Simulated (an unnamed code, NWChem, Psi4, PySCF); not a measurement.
# C3H8O at 19 levels of theory: results, times and hardware

C3H8O (SMILES CCCO) has 12 atoms, and is taken here as neutral and with spin multiplicity 1. A run at the CCSD(T)/cc-pVDZ level (96 basis functions) needed 37 s in the unnamed code, on 1 thread of an Arm Neoverse V1.

Neighbour distances: C–O 1.41 Å, C–C 1.52 Å, O–H 0.96 Å, C–H 1.09 to 1.10 Å. Single points, run with the unnamed code. Each one ran with 1 thread of an Arm Neoverse V1.

| Method | Basis | Energy (hartree) | Correlation energy (hartree) | HOMO–LUMO gap (eV) | Wall time | Notes |
| --- | --- | --- | --- | --- | --- | --- |
| BLYP | cc-pVDZ (96 functions) | −194.25179 | – | 6.50 | 7.8 s |  |
| PBE | cc-pVDZ (96 functions) | −194.09875 | – | 6.65 | 7.8 s |  |
| r²SCAN | cc-pVDZ (96 functions) | −194.24180 | – | 7.80 | 14 s |  |
| HF | cc-pVDZ (96 functions) | −193.12984 | – | 16.61 | 4.2 s |  |
| B3LYP | cc-pVDZ (96 functions) | −194.35796 | – | 8.66 | 9.0 s |  |
| HSE06 | cc-pVDZ (96 functions) | −194.11942 | – | 8.55 | 9.3 s |  |
| ωB97M-V | cc-pVDZ (96 functions) | −194.25128 | – | 13.46 | 76 s |  |
| PBE-QIDH | cc-pVDZ (96 functions) | −194.05705 | – | – | 12 s | 4 frozen orbitals |
| MP2 | cc-pVDZ (96 functions) | −193.75368 | −0.62384 | – | 4.5 s | 4 frozen orbitals |
| RPA@PBE | cc-pVDZ (96 functions) | −194.11779 | −1.01606 | – | 15 s | 4 frozen orbitals |
| CCSD(T) | cc-pVDZ (96 functions) | −193.82169 | −0.69184 | – | 37 s | 4 frozen orbitals |
| CCSDT | ANO-RCC-MB (28 functions) | −193.24154 | −0.24197 | – | 28 s | 4 frozen orbitals; low accuracy setting; also forces |

With matching settings and hardware, PBE-QIDH/cc-pVDZ took about 1.6 times as long as PBE/cc-pVDZ, MP2/cc-pVDZ about 0.58 times and RPA@PBE/cc-pVDZ about 1.9 times. A ratio under one can come from fewer iterations or a quieter host. No ratio to PBE/cc-pVDZ is drawn for CCSD(T)/cc-pVDZ or CCSDT/ANO-RCC-MB, since the runs differ in settings. MP2/cc-pVDZ gives 90 % of the correlation energy of CCSD(T)/cc-pVDZ.

The geometry is the same as above. Single points, computed with PySCF 2.14.0.

| Method | Basis | Energy (hartree) | Correlation energy (hartree) | HOMO–LUMO gap (eV) | Dipole (D) | Hardware | Notes |
| --- | --- | --- | --- | --- | --- | --- | --- |
| PBE | cc-pVDZ (96 functions) | −194.09875 | – | 6.65 | 1.45 | 1 thread, Intel Xeon at 2.7 GHz |  |
| r²SCAN | cc-pVDZ (96 functions) | −194.24180 | – | 7.80 | 1.54 | 1 thread, Intel Xeon at 2.7 GHz |  |
| PBE0 | cc-pVDZ (96 functions) | −194.13027 | – | 9.34 | 1.57 | 1 thread, Intel Xeon at 2.7 GHz |  |
| B2PLYP | cc-pVDZ (96 functions) | −194.14314 | – | – | – | 1 thread, Intel Xeon at 2.7 GHz | 4 frozen orbitals |
| G₀W₀@PBE | def2-SVP (96 functions) | – | – | 13.26 | – | 1 thread, Arm Neoverse V1 |  |
| CCSD(T) | cc-pVDZ (96 functions) | −193.82169 | −0.69184 | – | – | 1 thread, Intel Xeon at 2.7 GHz | 4 frozen orbitals |

The GW gap is that between quasiparticle levels.

The geometry is the same as above. Single points, computed with Psi4 1.11. Settings: cc-pVDZ (96 functions).

| Method | Energy (hartree) | Correlation energy (hartree) | HOMO–LUMO gap (eV) | Dipole (D) | Hardware | Notes |
| --- | --- | --- | --- | --- | --- | --- |
| PBE | −194.09875 | – | 6.65 | 1.45 | 1 thread, Intel Xeon Platinum 8259CL (Cascade Lake) | also forces |
| TPSS | −194.38546 | – | 7.07 | 1.48 | 1 thread, Intel Xeon Platinum 8375C (Ice Lake) |  |
| HF | −193.12984 | – | 16.61 | 1.77 | 1 thread, Intel Xeon Platinum 8259CL (Cascade Lake) |  |
| PBE0 | −194.13027 | – | 9.34 | 1.57 | 1 thread, Intel Xeon Platinum 8375C (Ice Lake) |  |
| DSD-PBEP86 | −193.94665 | – | – | – | 1 thread, Intel Xeon Platinum 8259CL (Cascade Lake) | 4 frozen orbitals; density fitting for correlation |
| MP2 | −193.75368 | −0.62384 | – | – | 1 thread, Intel Xeon Platinum 8259CL (Cascade Lake) | 4 frozen orbitals |
| MP3 | −193.79602 | −0.66618 | – | – | 1 thread, Intel Xeon 6975P-C (Granite Rapids) | 4 frozen orbitals |
| CCSD(T) | −193.82169 | −0.69184 | – | – | 1 thread, Intel Xeon at 2.7 GHz | 4 frozen orbitals |

MP2 gives 90 % of the correlation energy of CCSD(T).

The geometry is the same as above. Single points, computed with NWChem 7.3.0. Settings: cc-pVDZ (96 functions).

| Method | Energy (hartree) | Correlation energy (hartree) | HOMO–LUMO gap (eV) | Dipole (D) | Hardware | Notes |
| --- | --- | --- | --- | --- | --- | --- |
| revPBE | −194.29151 | – | 6.71 | 1.44 | 1 thread, Intel Xeon Platinum 8581C (Emerald Rapids) | also forces |
| r²SCAN | −194.24178 | – | 7.81 | 1.54 | 1 thread, Intel Xeon Platinum 8581C (Emerald Rapids) | also forces |
| HF | −193.12984 | – | 16.61 | 1.77 | 1 thread, Intel Xeon Platinum 8488C (Sapphire Rapids) | also forces |
| PBE0 | −194.13027 | – | 9.34 | 1.57 | 1 thread, Intel Xeon Platinum 8581C (Emerald Rapids) | also forces |
| B2PLYP | −194.14314 | – | – | – | 1 thread, Intel Xeon 6975P-C (Granite Rapids) | 4 frozen orbitals |
| MP2 | −193.75368 | −0.62384 | – | – | 1 thread, Intel Xeon 6975P-C (Granite Rapids) | 4 frozen orbitals; also forces |
| CCSD(T) | −193.82169 | −0.69184 | – | – | 1 thread, Intel Xeon 6975P-C (Granite Rapids) | 4 frozen orbitals |

MP2 gives 90 % of the correlation energy of CCSD(T).

The CCSD(T)/cc-pVDZ (unnamed code) run was launched with `dft run job.yaml --threads 1 --pin off --max-ram 3480MiB --events-out events.jsonl --progress --plain --runs-dir runs`.

Each time is the wall time of a single run on a shared host, where other jobs can slow it. The unnamed code was a development build of December 2026, and later builds may differ in speed. Unless noted, its times include a search for a lower state from other starts. The results hold for the settings shown, and need not be converged.
